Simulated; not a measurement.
# What LDA and CCSD(T) cost for C2H5OSi

C2H5OSi (SMILES [CH]=C[SiH2]O) has 9 atoms, and is taken here as neutral and with spin multiplicity 2. A run at the CCSD(T)/def2-QZVPP level (391 basis functions) needed 89 s, on one NVIDIA H100 GPU and 2 threads of an AMD EPYC 7R13 (Zen 3). Every run below took under five minutes.

Neighbour distances include: Si–O 1.65 Å, Si–C 1.87 Å, C–C 1.30 Å, Si–H 1.48 to 1.49 Å. Single points, computed with an electronic-structure code. Settings: unrestricted.

| Method | Basis | Energy (hartree) | Correlation energy (hartree) | Dipole (D) | Wall time | Hardware | Notes |
| --- | --- | --- | --- | --- | --- | --- | --- |
| LDA | def2-TZVPP (205 functions) | −441.49560 | – | – | 2.6 s | 2 threads, AMD EPYC 7R13 (Zen 3) |  |
| BLYP-D4 | def2-TZVPP (205 functions) | −443.91439 | – | – | 5.5 s | 2 threads, AMD EPYC 7R13 (Zen 3) |  |
| B97M-V | def2-TZVPP (205 functions) | −443.85573 | – | – | 13 s | 2 threads, AMD EPYC 7R13 (Zen 3) |  |
| r²SCAN-D4 | def2-TZVPP (205 functions) | −443.84414 | – | 1.71 | 8.5 s | 2 threads, AMD EPYC 7R13 (Zen 3) | also forces |
| HSE06-D4 | def2-TZVPP (205 functions) | −443.63878 | – | – | 5.5 s | 2 threads, AMD EPYC 7R13 (Zen 3) |  |
| LC-ωPBE | def2-TZVPP (205 functions) | −443.75863 | – | – | 5.5 s | 2 threads, AMD EPYC 7R13 (Zen 3) |  |
| PBE0-D4 | def2-TZVPP (205 functions) | −443.65390 | – | – | 5.5 s | 2 threads, AMD EPYC 7R13 (Zen 3) |  |
| B2PLYP | def2-TZVPP (205 functions) | −443.71117 | – | – | 8.5 s | 2 threads, AMD EPYC 7R13 (Zen 3) | 8 frozen orbitals |
| RPA@PBE | def2-TZVPP (205 functions) | −443.53459 | −1.09913 | – | 4.9 s | 2 threads, AMD EPYC 7R13 (Zen 3) | 8 frozen orbitals |
| CCSD(T) | def2-TZVPP (205 functions) | −443.20252 | −0.71406 | – | 4.0 s | 1 × NVIDIA H100 + 2 threads, AMD EPYC 7R13 (Zen 3) | 8 frozen orbitals |
| CCSD(T) | def2-QZVPP (391 functions) | −443.26310 | −0.75823 | – | 89 s | 1 × NVIDIA H100 + 2 threads, AMD EPYC 7R13 (Zen 3) | 8 frozen orbitals |

No ratio to LDA/def2-TZVPP is drawn for the higher levels, because of different hardware or settings or searches for a lower state. ⟨S²⟩ of the unrestricted determinant reaches 0.92, against 0.75 for a pure spin state. A busy host probably lengthened the run of BLYP-D4/def2-TZVPP.

The CCSD(T)/def2-QZVPP run was launched with `dft run in.yaml --threads 2 --pin off --events-out ev --progress --plain --max-ram 22528MiB --backend cuda --devices 0, --max-vram 18GiB`.

Each time is the wall time of a single run on a host shared with other jobs, which makes it rough. Other jobs may have used the GPU too. The program was a development build of December 2026, and later builds may differ in speed. Unless noted, its times include a search for a lower state from other starts. Results belong to these settings; their convergence is not shown here.
